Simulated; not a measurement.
# Timings for CH4AlNSn: HF and r²SCAN

CH4AlNSn has 8 atoms, and is taken here as neutral and with spin multiplicity 1. A run at the r²SCAN-D4/def2-SVP level (92 basis functions) finished in 7.2 s, on 1 thread of an AMD EPYC (Zen 3). Every run below took under ten seconds.

Neighbour distances include: Al–Sn 2.57 Å, Sn–C 2.31 Å, Al–N 1.95 Å, Al–C 2.44 Å. Single points, computed with an electronic-structure code. Each run used 1 thread of an AMD EPYC (Zen 3).

| Method | Basis | Energy (hartree) | Wall time | Notes |
| --- | --- | --- | --- | --- |
| r²SCAN-D4 | def2-SVP (92 functions) | −551.80118 | 7.2 s | no search from other starts; core potential |
| HF | STO-3G (50 functions) | −6295.71534 | 2.6 s |  |

No cost ratio is given, since the runs differ in settings.

The r²SCAN-D4/def2-SVP run was launched with `dft run input.yaml --threads 1 --pin off --max-ram 2610MiB --events-out events.jsonl --progress --plain --runs-dir runs`.

Times are wall-clock times, each measured once on a shared host, where other jobs can slow it. The times of the program are those of a development build of December 2026. Unless noted, its times include a search for a lower state from other starts. Results belong to these settings; their convergence is not shown here.
